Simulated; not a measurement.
What PBE and RPA@PBE cost for Ti3Cl3

Ti3Cl3 has 6 atoms, and is taken here as neutral and with spin multiplicity 2. A run at the RPA@PBE/def2-TZVP level (246 basis functions) needed 25 s, on 4 threads of an Arm Neoverse V1, building on an earlier run. Every run below took under five minutes.

Neighbour distances: Ti–Ti 2.11 to 2.55 Å, Ti–Cl 2.24 to 2.57 Å. Single points, computed with an electronic-structure code. Settings: unrestricted; no search from other starts. Each one ran with 4 threads of an Arm Neoverse V1.

Method     Basis                      Energy (hartree)  Correlation energy (hartree)  Dipole (D)  Wall time  Notes
PBE-D4     def2-TZVP (246 functions)  −3927.97129       –                             3.87        17 s       started from an earlier run; also forces
revPBE-D4  def2-TZVP (246 functions)  −3928.64744       –                             –           23 s       started from an earlier run
B97M-V     def2-TZVP (246 functions)  −3928.14739       –                             –           2.8 min    started from an earlier run
r²SCAN-D4  def2-TZVP (246 functions)  −3928.98373       –                             –           89 s       started from an earlier run
HF         STO-3G (81 functions)      −3883.02531       –                             –           4.3 s
B3LYP-D4   def2-TZVP (246 functions)  −3929.23173       –                             –           48 s       started from an earlier run
PBE0-D4    def2-TZVP (246 functions)  −3928.07634       –                             –           57 s       started from an earlier run
PBE-QIDH   STO-3G (81 functions)      −3885.92418       –                             –           20 s       30 frozen orbitals; also forces
MP2        def2-TZVP (246 functions)  −3925.34143       −1.43014                      –           66 s       30 frozen orbitals; started from an earlier run
RPA@PBE    def2-TZVP (246 functions)  −3926.22292       −2.69946                      –           25 s       30 frozen orbitals; started from an earlier run

No ratio to PBE-D4/def2-TZVP is drawn for the higher levels, since the runs differ in settings. ⟨S²⟩ of the unrestricted determinant reaches 4.14, against 0.75 for a pure spin state.

The RPA@PBE/def2-TZVP run was launched with:
    dft run in.yaml --threads 4 --pin off --events-out ev --progress --plain --max-ram 4787MiB

Each time is the wall time of a single run on a host shared with other jobs, which makes it rough. The times of the program are those of a development build of December 2026. Results belong to these settings; their convergence is not shown here.
